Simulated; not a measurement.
# The cost of calculations on MgH2OCl

MgH2OCl (SMILES [OH2+][Mg][Cl]) has 5 atoms, and is taken here with a charge of +1 and with spin multiplicity 1. A run at the CCSD(T)/def2-TZVPP level (133 basis functions) needed 14 s, on 2 threads of an Arm Neoverse V2.

Neighbour distances: Mg–Cl 2.12 Å, Mg–O 1.97 Å, O–H 0.97 Å. Single points, computed with an electronic-structure code. Settings: def2-TZVPP (133 functions). Hardware for each run: 2 threads of an Arm Neoverse V2.

| Method | Energy (hartree) | Correlation energy (hartree) | HOMO–LUMO gap (eV) | Wall time | Notes |
| --- | --- | --- | --- | --- | --- |
| PBE-D4 | −736.20278 | – | – | 0.95 s |  |
| r²SCAN-D4 | −736.50552 | – | – | 2.1 s |  |
| B3LYP-D4 | −736.63758 | – | – | 1.4 s |  |
| PBE0-D4 | −736.26121 | – | 5.74 | 1.2 s |  |
| ωB97M-V | −736.53945 | – | – | 4.8 s |  |
| CCSD(T) | −735.72707 | −0.66780 | – | 14 s | 7 frozen orbitals |

With matching settings and hardware, ωB97M-V took about 2.3 times as long as r²SCAN-D4, and CCSD(T) about 6.4 times.

The CCSD(T) run was launched with `dft run in.yaml --threads 2 --pin off --events-out ev --progress --plain --max-ram 4352MiB`.

Each time is the wall time of a single run on a host shared with other jobs, which makes it rough. The times of the program are those of a development build of December 2026. Unless noted, its times include a search for a lower state from other starts. The results hold for the settings shown, and need not be converged.
